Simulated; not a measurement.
# C5H5NO2S: results and run times by method

C5H5NO2S (SMILES NC1=CC(=O)C(=O)CS1) has 14 atoms, and is taken here as neutral and with spin multiplicity 1. A run at the CCSD(T)/def2-SVP level (155 basis functions) took 89 s, on 2 threads of an Intel Xeon at 2.7 GHz.

Neighbour distances include: C–S 1.76 to 1.82 Å, C–O 1.21 to 1.22 Å, C–N 1.36 Å, C–C 1.38 to 1.55 Å. Single points, computed with an electronic-structure code. Hardware for each run: 2 threads of an Intel Xeon at 2.7 GHz.

| Method | Basis | Energy (hartree) | Correlation energy (hartree) | Wall time | Notes |
| --- | --- | --- | --- | --- | --- |
| MP2 | def2-TZVPP (360 functions) | −795.71310 | −1.61814 | 33 s | 13 frozen orbitals |
| CCSD(T) | def2-SVP (155 functions) | −794.89363 | −1.40097 | 89 s | 13 frozen orbitals |

No cost ratio is given, since the runs differ in settings.

Another geometry was used too. Neighbour distances include: C–S 1.76 to 1.82 Å, C–O 1.20 to 1.22 Å, C–N 1.35 Å, C–C 1.36 to 1.53 Å. Single point, computed with an electronic-structure code. Settings: def2-SVP (155 functions); no search from other starts. r²SCAN-D4 took 3.6 s on 2 threads of an Intel Xeon at 2.7 GHz. Result: energy −796.25277 hartree, HOMO–LUMO gap 2.66 eV.

The CCSD(T)/def2-SVP run was launched with `dft run input.yaml --threads 2 --pin off --max-ram 5220MiB --events-out events.jsonl --progress --plain --runs-dir runs`.

Each time is the wall time of a single run on a shared host, where other jobs can slow it. The program was a development build of December 2026, and later builds may differ in speed. Unless noted, its times include a search for a lower state from other starts. Results belong to these settings; their convergence is not shown here.
